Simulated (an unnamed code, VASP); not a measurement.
Timings for Ti16Si32: r²SCAN

The system is a supercell of composition Ti16Si32. A run at the r²SCAN level (48 atoms, 4×4×4 k mesh) finished in 57 s in the unnamed code, on 8 threads of an Arm Neoverse V2.

Starting cell: 48 atoms, edges of 9.546, 8.236 and 8.523 Å, angles of 90°, 13.96 Å³ per atom. Relaxation of the atoms, run with VASP 6.6.1. Settings: plane waves to 520 eV with PAW (Si, Ti_sv); a 3×3×3 k mesh; no spin polarisation; PBE. Result: no gap.

Another structure of this composition: 48 atoms, edges of 9.558, 8.226 and 8.522 Å, angles of 90°, 13.96 Å³ per atom. Single point with forces, computed with the unnamed code. Settings: plane waves to 500 eV with PAW; a 4×4×4 k mesh; no spin polarisation. r²SCAN took 57 s on 8 threads of an Arm Neoverse V2. Result: no gap.

The r²SCAN run was launched with:
    dft run input.yaml --threads 8 --pin off --max-ram 34816MiB --backend cpu --events-out ev --progress --plain --runs-dir out

Each time is the wall time of a single run on a host shared with other jobs, which makes it rough. The unnamed code was a development build of December 2026, and later builds may differ in speed. Results belong to these settings; their convergence is not shown here.
